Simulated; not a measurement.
# What HF and r²SCAN cost for C4H5FOSi

C4H5FOSi (SMILES O[SiH]1C=CC(F)=C1) has 12 atoms, and is taken here as neutral and with spin multiplicity 1. A run at the r²SCAN-D4/def2-SVP level (127 basis functions) finished in 5.7 s, on 2 threads of an AMD EPYC (Zen 3).

Neighbour distances include: Si–O 1.62 Å, Si–C 1.89 to 1.90 Å, C–F 1.35 Å, C–C 1.33 to 1.46 Å. Single points, computed with an electronic-structure code. Each one ran with 2 threads of an AMD EPYC (Zen 3).
- r²SCAN-D4 (def2-SVP, 127 functions; no search from other starts): 5.7 s; energy −619.45841 hartree, HOMO–LUMO gap 3.35 eV
- HF (STO-3G, 44 functions): 0.97 s; energy −609.97835 hartree

No ratio is drawn from the two times, since the runs differ in settings.

The r²SCAN-D4/def2-SVP run was launched with `dft run input.yaml --threads 2 --pin off --max-ram 5220MiB --events-out events.jsonl --progress --plain --runs-dir runs`.

Each time is the wall time of a single run on a host shared with other jobs, which makes it rough. The program was a development build of December 2026, and later builds may differ in speed. Unless noted, its times include a search for a lower state from other starts. Results belong to these settings; their convergence is not shown here.
